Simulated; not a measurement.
# Timings for C5H4FNSe: HF and r²SCAN

C5H4FNSe (SMILES FC=Cc1cn[se]c1) has 12 atoms, and is taken here as neutral and with spin multiplicity 1. A run at the r²SCAN-D4/def2-SVP level (150 basis functions) needed 2.4 s, on 4 threads of an Arm Neoverse V1.

Neighbour distances include: N–Se 1.78 Å, C–Se 1.84 Å, C–F 1.34 Å, C–N 1.30 Å. Single points, computed with an electronic-structure code. Each run used 4 threads of an Arm Neoverse V1.

| Method | Basis | Energy (hartree) | Wall time | Notes |
| --- | --- | --- | --- | --- |
| r²SCAN-D4 | def2-SVP (150 functions) | −2748.29415 | 2.4 s | no search from other starts |
| HF | STO-3G (57 functions) | −2714.60843 | 0.30 s |  |

No cost ratio is given, since the runs differ in settings.

The r²SCAN-D4/def2-SVP run was launched with `dft run input.yaml --threads 4 --pin off --max-ram 7830MiB --events-out events.jsonl --progress --plain --runs-dir runs`.

Each time is the wall time of a single run on a host shared with other jobs, which makes it rough. The times of the program are those of a development build of December 2026. Unless noted, its times include a search for a lower state from other starts. Results belong to these settings; their convergence is not shown here.
